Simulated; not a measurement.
CH2AlBrSi: results and run times by method

CH2AlBrSi has 6 atoms, and is taken here as neutral and with spin multiplicity 1. A run at the r²SCAN-D4/def2-SVP level (92 basis functions) took 2.2 s, on 2 threads of an Arm Neoverse V1. Every run below took under ten seconds.

Neighbour distances: Al–Br 2.43 Å, Al–Si 2.40 Å, Al–C 1.90 Å, C–H 1.09 Å. Single points, run with an electronic-structure code. Each one ran with 2 threads of an Arm Neoverse V1.

Method     Basis                    Energy (hartree)  Wall time  Notes
r²SCAN-D4  def2-SVP (92 functions)  −3144.70929       2.2 s      no search from other starts
HF         STO-3G (43 functions)    −3107.64660       0.34 s

No cost ratio is given, since the runs differ in settings.

The r²SCAN-D4/def2-SVP run was launched with:
    dft run input.yaml --threads 2 --pin off --max-ram 4350MiB --events-out events.jsonl --progress --plain --runs-dir runs

Times are wall-clock times, each measured once on a host shared with other jobs, which makes it rough. The program was a development build of December 2026, and later builds may differ in speed. Unless noted, its times include a search for a lower state from other starts. Results belong to these settings; their convergence is not shown here.
